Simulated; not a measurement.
# What PBE and HSE06 cost for YGa3N4

The system is a crystal of composition YGa3N4. A run at the HSE06 level (8 atoms, 4×4×4 k mesh) finished in 2.5 min, on 4 threads of an Arm Neoverse V1. Every run below took under five minutes.

Cell: 8 atoms, space group Cm, edges of 6.313, 6.313 and 5.794 Å, angles of 116.9°, 116.9° and 30.6°, 12.99 Å³ per atom. Single points with forces, stress and bands on a path, run with an electronic-structure code. Settings: no spin polarisation. Each one ran with 4 threads of an Arm Neoverse V1.

| Method | Basis | k mesh | Gap (eV) | Pressure (GPa) | Largest force (eV/Å) | Wall time | Notes |
| --- | --- | --- | --- | --- | --- | --- | --- |
| PBE | PAW, 420 eV | 8×8×6 | 1.34 | 4.3 | 0.214 | 20 s | also fields on a grid |
| r²SCAN | PAW, 500 eV | 8×8×6 | 1.72 | 0.0 | 0.001 | 30 s |  |
| HSE06 | PAW, 420 eV | 4×4×4 | 2.51 | −0.4 | 0.208 | 2.5 min |  |
| PBE0 | PAW, 420 eV | 4×4×4 | 3.20 | −0.5 | 0.199 | 2.4 min |  |

No ratio to PBE is drawn for r²SCAN, HSE06 or PBE0, since the runs differ in settings.

Starting cell: 8 atoms, space group Cm, edges of 6.377, 6.377 and 5.847 Å, angles of 116.9°, 116.9° and 30.6°, 13.37 Å³ per atom. Relaxation of cell and atoms, computed with an electronic-structure code. Settings: plane waves to 500 eV with PAW; an 8×8×4 k mesh; no spin polarisation. r²SCAN took 95 s on 4 threads of an Arm Neoverse V1. Result: relaxed volume 12.99 Å³/atom, gap 1.72 eV.

The HSE06 run was launched with `dft run input.yaml --threads 4 --pin off --max-ram 6451MiB --backend cpu --events-out ev --progress --plain --runs-dir out`.

Each time is the wall time of a single run on a host shared with other jobs, which makes it rough. The program was a development build of December 2026, and later builds may differ in speed. Gaps are read on the k mesh, which can miss the band edges. The results hold for the settings shown, and need not be converged.
